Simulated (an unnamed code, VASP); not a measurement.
W11: results and run times by method

The system is a slab of composition W11. A run at the r²SCAN level (11 atoms, 8×12×1 k mesh) needed 62 s in the unnamed code, on 4 threads of an Intel Xeon at 2.7 GHz.

Starting cell: 11 atoms, edges of 3.165, 3.165 and 29.825 Å, angles of 90°. Relaxation of the atoms, computed with VASP 6.6.1. Settings: plane waves to 520 eV with PAW (W_sv); a 14×14×1 k mesh; no spin polarisation; PBE. Result: no gap.

Another structure of this composition: 11 atoms, edges of 4.482, 2.744 and 28.937 Å, angles of 90°. Single point with forces, run with the unnamed code. Settings: plane waves to 500 eV with PAW; an 8×12×1 k mesh; no spin polarisation. r²SCAN took 62 s on 4 threads of an Intel Xeon at 2.7 GHz. Result: no gap, largest force 2.153 eV/Å.

The forces show that the atoms are well away from equilibrium.

The r²SCAN run was launched with:
    dft run input.yaml --threads 4 --pin off --max-ram 10240MiB --backend cpu --events-out ev --progress --plain --runs-dir out

Times are wall-clock times, each measured once on a host shared with other jobs, which makes it rough. The unnamed code was a development build of December 2026, and later builds may differ in speed. The results hold for the settings shown, and need not be converged.
